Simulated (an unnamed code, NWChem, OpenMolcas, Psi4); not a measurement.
Timings for CH6Ge: PBE, CCSD(T) and more

CH6Ge (SMILES [CH3][GeH3]) has 8 atoms, and is taken here as neutral and with spin multiplicity 3, which need not be its ground state. A run at the CCSD(T)/def2-SVPD level (106 basis functions) finished in 3.9 min in the unnamed code, on 1 thread of an Arm Neoverse V1.

Neighbour distances: Ge–C 1.95 Å, Ge–H 1.54 Å, C–H 1.09 Å. Single points, computed with the unnamed code. Settings: def2-SVPD (106 functions); unrestricted. Hardware for each run: 1 thread of an Arm Neoverse V1.

Method   Energy (hartree)  Correlation energy (hartree)  Wall time  Notes
BLYP     −2118.15780       –                             98 s
PBE      −2117.75764       –                             92 s
r²SCAN   −2118.10327       –                             77 s
HF       −2116.14410       –                             52 s
B3LYP    −2118.18926       –                             46 s
PBE0     −2117.81851       –                             34 s
ωB97M-V  −2117.95735       –                             3.6 min
B2PLYP   −2117.69820       –                             44 s       10 frozen orbitals
MP2      −2116.53619       −0.39209                      36 s       10 frozen orbitals
RPA@PBE  −2116.79300       −0.71917                      2.3 min    10 frozen orbitals
CCSD(T)  −2116.58452       −0.44042                      3.9 min    10 frozen orbitals

No ratio to PBE is drawn for the higher levels, because of different settings or searches for a lower state. MP2 gives 89 % of the correlation energy of CCSD(T).

The geometry is the same as above. Single points, computed with Psi4 1.11. Settings: def2-SVPD (106 functions); unrestricted.

Method  Energy (hartree)  Correlation energy (hartree)  Dipole (D)  Hardware                                               Notes
revPBE  −2117.96924       –                             0.30        1 thread, Intel Xeon Platinum 8488C (Sapphire Rapids)  also forces
r²SCAN  −2118.10307       –                             0.43        1 thread, Intel Xeon Platinum 8488C (Sapphire Rapids)
HF      −2116.14410       –                             0.25        1 thread, AMD EPYC 9R45 (Zen 5)                        also forces
PBE0    −2117.80156       –                             6.25        1 thread, AMD EPYC 7R43 (Zen 3)                        also forces
B2PLYP  −2117.66956       –                             –           1 thread, Intel Xeon 6975P-C (Granite Rapids)          10 frozen orbitals; density fitting for correlation
MP2     −2116.53619       −0.39209                      –           1 thread, AMD EPYC 9R45 (Zen 5)                        10 frozen orbitals

No ratio to revPBE is drawn for the higher levels, since the runs differ in hardware or settings.

The geometry is the same as above. Single points, computed with OpenMolcas 26.06. Settings: def2-SVPD (106 functions); unrestricted. Each run used 1 thread of an Arm Neoverse V1.

Method  Energy (hartree)  Dipole (D)
PBE     −2117.75763       0.23
r²SCAN  −2118.10315       0.43
HF      −2116.13227       1.16
PBE0    −2117.81851       0.56

The geometry is the same as above. Single points, run with NWChem 7.3.0. Settings: def2-SVPD (106 functions); unrestricted. Each one ran with 1 thread of an Intel Xeon 6975P-C (Granite Rapids).

Method  Energy (hartree)  Correlation energy (hartree)  Dipole (D)  Notes
HF      −2116.14410       –                             0.25
PBE0    −2117.81851       –                             –
B2PLYP  −2117.69820       –                             –           10 frozen orbitals
MP2     −2116.53619       −0.39209                      –           10 frozen orbitals

The CCSD(T) run was launched with:
    dft run molecule.yaml --threads 1 --pin off --max-ram 3480MiB --events-out events.jsonl --progress --plain --runs-dir runs

Each time is the wall time of a single run on a host shared with other jobs, which makes it rough. The times of the unnamed code are those of a development build of December 2026. Unless noted, its times include a search for a lower state from other starts. The results hold for the settings shown, and need not be converged.
